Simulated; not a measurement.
How long does PBE0 take for C16H48O6Si7?

C16H48O6Si7 (SMILES C[Si](C)(C)O[Si](C)(C)O[Si](C)(C)O[Si](C)(C)O[Si](C)(C)O[Si](C)(C)O[Si](C)(C)C) has 77 atoms, and is taken here as neutral and with spin multiplicity 3, which need not be its ground state. A run at the PBE0-D4/def2-SVP level (674 basis functions) needed 28 s, on one NVIDIA H100 GPU and 2 threads of an AMD EPYC 7R13 (Zen 3).

Neighbour distances: Si–O 1.67 to 1.69 Å, Si–C 1.87 to 1.89 Å, C–H 1.11 Å. Single points, computed with an electronic-structure code. Settings: def2-SVP (674 functions); unrestricted; no search from other starts; density fitting. Hardware for each run: one NVIDIA H100 GPU and 2 threads of an AMD EPYC 7R13 (Zen 3).

Method   Energy (hartree)  Wall time  Notes
PBE-D4   −3113.15459       25 s       started from an earlier run
PBE0-D4  −3113.46424       28 s

No cost ratio is given, since the runs differ in settings.

The PBE0-D4 run was launched with:
    dft run in.yaml --threads 2 --pin off --events-out ev --progress --plain --max-ram 32768MiB --backend cuda --devices 0, --max-vram 18GiB

Each time is the wall time of a single run on a host shared with other jobs, which makes it rough. Other jobs may have used the GPU too. The program was a development build of December 2026, and later builds may differ in speed. The results hold for the settings shown, and need not be converged.
